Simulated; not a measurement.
# AlBH4S at 7 levels of theory: results, times and hardware

AlBH4S has 7 atoms, and is taken here as neutral and with spin multiplicity 1. A run at the CCSD(T)/def2-SVP level (70 basis functions) finished in 1.6 s, on 1 thread of an Intel Xeon at 2.7 GHz. Every run below took under a minute.

Neighbour distances: Al–S 2.46 Å, B–S 1.60 Å, Al–H 1.56 to 1.58 Å, B–H 1.14 Å. Single points, run with an electronic-structure code. Each one ran with 1 thread of an Intel Xeon at 2.7 GHz.

| Method | Basis | Energy (hartree) | Correlation energy (hartree) | Wall time | Notes |
| --- | --- | --- | --- | --- | --- |
| PBE | cc-pVTZ (154 functions) | −667.52142 | – | 2.5 s |  |
| B97M-V | cc-pVTZ (154 functions) | −667.75209 | – | 9.9 s |  |
| HF | def2-SVP (70 functions) | −666.22052 | – | 0.59 s |  |
| HSE06-D4 | cc-pVTZ (154 functions) | −667.57641 | – | 3.3 s |  |
| r²SCAN50-D4 | cc-pVTZ (154 functions) | −667.79436 | – | 5.1 s |  |
| ωB97M-V | cc-pVTZ (154 functions) | −667.82527 | – | 9.3 s |  |
| CCSD(T) | def2-SVP (70 functions) | −666.56331 | −0.34279 | 1.6 s | 11 frozen orbitals |

On like hardware and at like settings, B97M-V/cc-pVTZ took about 3.9 times as long as PBE/cc-pVTZ, and ωB97M-V/cc-pVTZ about 3.7 times. No ratio to PBE/cc-pVTZ is drawn for CCSD(T)/def2-SVP, since the runs differ in settings.

The CCSD(T)/def2-SVP run was launched with `dft run input.yaml --threads 1 --pin off --max-ram 2610MiB --events-out events.jsonl --progress --plain --runs-dir runs`.

Each time is the wall time of a single run on a shared host, where other jobs can slow it. The times of the program are those of a development build of December 2026. Unless noted, its times include a search for a lower state from other starts. Results belong to these settings; their convergence is not shown here.
